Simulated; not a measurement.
# CClFSi: results and run times by method

CClFSi (SMILES F[C]=[Si-]Cl) has 4 atoms, and is taken here with a charge of −1 and with spin multiplicity 2. A run at the r²SCAN-D4/def2-SVPD level (94 basis functions) needed 1.6 s, on 2 threads of an Intel Xeon 6975P-C (Granite Rapids). Every run below took under ten seconds.

Neighbour distances: Si–Cl 2.32 Å, Si–C 1.75 Å, C–F 1.43 Å. Single points, computed with an electronic-structure code. Settings: unrestricted. Hardware for each run: 2 threads of an Intel Xeon 6975P-C (Granite Rapids).
- r²SCAN-D4 (def2-SVPD, 94 functions; no search from other starts): 1.6 s; energy −887.16593 hartree
- HF (STO-3G, 28 functions): 0.24 s; energy −875.44000 hartree

No cost ratio is given, since the runs differ in settings. ⟨S²⟩ of the unrestricted determinant reaches 1.39, against 0.75 for a pure spin state.

The r²SCAN-D4/def2-SVPD run was launched with `dft run input.yaml --threads 2 --pin off --max-ram 4350MiB --events-out events.jsonl --progress --plain --runs-dir runs`.

Times are wall-clock times, each measured once on a host shared with other jobs, which makes it rough. The program was a development build of December 2026, and later builds may differ in speed. Unless noted, its times include a search for a lower state from other starts. Results belong to these settings; their convergence is not shown here.
